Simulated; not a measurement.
# Timings for C3H5LiZn: r²SCAN, CCSD(T) and more

C3H5LiZn has 10 atoms, and is taken here as neutral and with spin multiplicity 1. A run at the CCSD(T)/def2-SVP level (107 basis functions) needed 20 s, on 2 threads of an Arm Neoverse V1. Every run below took under a minute.

Neighbour distances include: Zn–C 2.20 Å, Li–Zn 2.41 Å, C–C 1.40 to 1.41 Å, Li–C 2.21 Å. Single points, run with an electronic-structure code. Each one ran with 2 threads of an Arm Neoverse V1.

| Method | Basis | Energy (hartree) | Correlation energy (hartree) | HOMO–LUMO gap (eV) | Dipole (D) | Wall time | Notes |
| --- | --- | --- | --- | --- | --- | --- | --- |
| PBE0 | def2-TZVPD (224 functions) | −1903.83318 | – | 3.83 | 2.74 | 11 s | also forces |
| MP2 | def2-TZVPP (246 functions) | −1903.14582 | −1.39110 | – | – | 8.4 s | 8 frozen orbitals |
| CCSD(T) | def2-SVP (107 functions) | −1902.21469 | −0.84054 | – | – | 20 s | 8 frozen orbitals |

No ratio to PBE0/def2-TZVPD is drawn for MP2/def2-TZVPP or CCSD(T)/def2-SVP, since the runs differ in settings.

Another geometry was used too. Neighbour distances include: Zn–C 2.39 Å, Li–Zn 2.43 Å, C–C 1.37 to 1.40 Å, Li–C 2.08 Å. Single point, run with an electronic-structure code. Settings: def2-SVP (107 functions); no search from other starts. r²SCAN-D4 took 2.4 s on 2 threads of an Arm Neoverse V1. Result: energy −1903.75581 hartree.

The CCSD(T)/def2-SVP run was launched with `dft run input.yaml --threads 2 --pin off --max-ram 4350MiB --events-out events.jsonl --progress --plain --runs-dir runs`.

Times are wall-clock times, each measured once on a shared host, where other jobs can slow it. The program was a development build of December 2026, and later builds may differ in speed. Unless noted, its times include a search for a lower state from other starts. The results hold for the settings shown, and need not be converged.
